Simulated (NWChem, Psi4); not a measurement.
# What r²SCAN and CCSD cost for C2F2N

C2F2N (SMILES N#C[C-](F)F) has 5 atoms, and is taken here with a charge of −1 and with spin multiplicity 1. A run at the CCSD/def2-SVP level (70 basis functions) took 35 s in NWChem, on 1 thread of an AMD EPYC 9R14 (Zen 4).

Neighbour distances: C–F 1.40 Å, C–N 1.18 Å, C–C 1.33 Å. Single points, run with NWChem 7.3.0.
- r²SCAN (6-31G; also forces): 13 s on 1 thread of an Intel Xeon Platinum 8488C (Sapphire Rapids); energy −330.34312 hartree
- HF (3-21G, 45 functions; also forces): 1.6 s on 1 thread of an Intel Xeon Platinum 8488C (Sapphire Rapids); energy −327.17589 hartree
- B3LYP (6-31G*, 75 functions; Cartesian functions; also forces): 18 s on 1 thread of an Intel Xeon Platinum 8488C (Sapphire Rapids); energy −330.56723 hartree, HOMO–LUMO gap 4.21 eV
- PBE0 (def2-SVP, 70 functions; also forces): 11 s on 1 thread of an AMD EPYC 9R14 (Zen 4); energy −329.98770 hartree, HOMO–LUMO gap 4.66 eV
- CCSD (def2-SVP, 70 functions; 5 frozen orbitals): 35 s on 1 thread of an AMD EPYC 9R14 (Zen 4); energy −329.49326 hartree, correlation energy −0.78569 hartree

No ratio to r²SCAN/6-31G is drawn for B3LYP/6-31G*, PBE0/def2-SVP or CCSD/def2-SVP, since the runs differ in hardware or settings. The highest filled level lies above zero in at least one run, where the extra charge is then held only by the finite basis.

Another geometry was used too. Neighbour distances: C–F 1.32 Å, C–N 1.16 Å, C–C 1.37 Å. Single point, computed with Psi4 1.11. Settings: aug-cc-pVDZ (115 functions); density fitting for correlation; B2PLYP (5 frozen orbitals) on 1 thread of an Intel Xeon at 2.5 GHz (Skylake/Cascade Lake). Result: energy −330.37693 hartree.

The highest filled level lies above zero in at least one run, where the extra charge is then held only by the finite basis.

The CCSD/def2-SVP run was launched with `nwchem c2f2n.nw > c2f2n.out`.

Each time is the wall time of a single run on a host shared with other jobs, which makes it rough. Results belong to these settings; their convergence is not shown here.
